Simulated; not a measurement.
CHO3S at 5 levels of theory: results, times and hardware

CHO3S has 6 atoms, and is taken here as neutral and with spin multiplicity 2. A geometry optimisation at the B3LYP-D4/def2-TZVPP level (180 basis functions) took 74 s, on 4 threads of an AMD EPYC 7R43 (Zen 3).

Neighbour distances at the start: S–O 1.68 Å, C–O 1.20 to 1.39 Å, O–H 0.98 Å. Geometry optimisations, computed with an electronic-structure code. Settings: unrestricted.

Method     Basis                       Energy (hartree)  Dipole (D)  Wall time  Hardware
PBE-D4     def2-SVP (79 functions)     −661.77137        1.54        30 s       2 threads, Arm Neoverse N1
r²SCAN-D4  def2-TZVPP (180 functions)  −662.50697        1.64        55 s       4 threads, AMD EPYC 7R43 (Zen 3)
HF         6-31G* (81 functions)       −660.52154        0.78        28 s       2 threads, Arm Neoverse N1
B3LYP-D4   def2-TZVPP (180 functions)  −662.68186        1.42        74 s       4 threads, AMD EPYC 7R43 (Zen 3)
PBE0-D4    def2-TZVPP (180 functions)  −662.24428        1.50        55 s       4 threads, Arm Neoverse V2

No ratio to PBE-D4/def2-SVP is drawn for r²SCAN-D4/def2-TZVPP, B3LYP-D4/def2-TZVPP or PBE0-D4/def2-TZVPP, since the runs differ in hardware and settings.

The B3LYP-D4/def2-TZVPP run was launched with:
    dft run input.yaml --threads 4 --pin off --max-ram 10240MiB --backend cpu --events-out ev --progress --plain --runs-dir out

Times are wall-clock times, each measured once on a shared host, where other jobs can slow it. The times of the program are those of a development build of December 2026. Unless noted, its times include a search for a lower state from other starts. Results belong to these settings; their convergence is not shown here.
